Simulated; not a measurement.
# Timings for Li16Nb15SiO47: PBE, HSE06 and more

The system is a supercell of composition Li16Nb15SiO47 with a charge of +1 per cell. A run at the HSE06 level (79 atoms, 1×1×1 k mesh) finished in 2.7 min, on 8 threads of an Intel Xeon at 2.5 GHz (Skylake/Cascade Lake), building on an earlier run. Every run below took under five minutes.

Cell: 79 atoms, edges of 11.101 Å, angles of 55.7°, 11.04 Å³ per atom. Single points with forces, computed with an electronic-structure code. Settings: no spin polarisation. Hardware for each run: 8 threads of an Intel Xeon at 2.5 GHz (Skylake/Cascade Lake).
- PBE (plane waves to 420 eV with PAW (an earlier set); 2×2×2 shifted mesh; started from an earlier run; also populations and analysis of states): 74 s; gap 3.04 eV, largest force 0.188 eV/Å
- r²SCAN (plane waves to 500 eV with PAW (an earlier set); 1×1×1 mesh): 25 s; gap 3.36 eV, largest force 0.270 eV/Å
- HSE06 (plane waves to 420 eV with PAW (an earlier set); 1×1×1 mesh; started from an earlier run; also populations and analysis of states): 2.7 min; gap 4.46 eV, largest force 0.559 eV/Å

No ratio to PBE is drawn for r²SCAN or HSE06, since the runs differ in settings.

The HSE06 run was launched with `dft run input.yaml --threads 8 --pin off --max-ram 19783MiB --backend cpu --events-out ev --progress --plain --runs-dir out`.

Each time is the wall time of a single run on a host shared with other jobs, which makes it rough. The program was a development build of December 2026, and later builds may differ in speed. Gaps lie between the cell's highest filled and lowest empty level on the k mesh. The 1×1×1 mesh is coarse, and a denser one would cost more. Results belong to these settings; their convergence is not shown here.
